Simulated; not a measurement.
# LiZnHO at 6 levels of theory: results, times and hardware

LiZnHO has 4 atoms, and is taken here as neutral and with spin multiplicity 1. A run at the CCSD(T)/def2-TZVPP level (128 basis functions) took 5.5 s, on 2 threads of an Arm Neoverse V2. Every run below took under ten seconds.

Neighbour distances: Zn–O 1.74 Å, Li–O 1.61 Å, Zn–H 1.52 Å. Single points, computed with an electronic-structure code. Settings: def2-TZVPP (128 functions). Each one ran with 2 threads of an Arm Neoverse V2.
- PBE-D4: 1.1 s; energy −1862.44858 hartree
- r²SCAN-D4: 2.4 s; energy −1862.76002 hartree
- B3LYP-D4: 1.5 s; energy −1862.87974 hartree
- PBE0-D4: 1.4 s; energy −1862.46150 hartree, HOMO–LUMO gap 5.26 eV
- ωB97M-V: 5.5 s; energy −1862.68591 hartree
- CCSD(T) (10 frozen orbitals): 5.5 s; energy −1861.54444 hartree, correlation energy −0.79293 hartree

With matching settings and hardware, r²SCAN-D4 took about 2.2 times as long as PBE-D4, ωB97M-V about 5.2 times and CCSD(T) about 5.2 times.

The CCSD(T) run was launched with `dft run in.yaml --threads 2 --pin off --events-out ev --progress --plain --max-ram 4352MiB`.

Times are wall-clock times, each measured once on a host shared with other jobs, which makes it rough. The program was a development build of December 2026, and later builds may differ in speed. Unless noted, its times include a search for a lower state from other starts. Results belong to these settings; their convergence is not shown here.
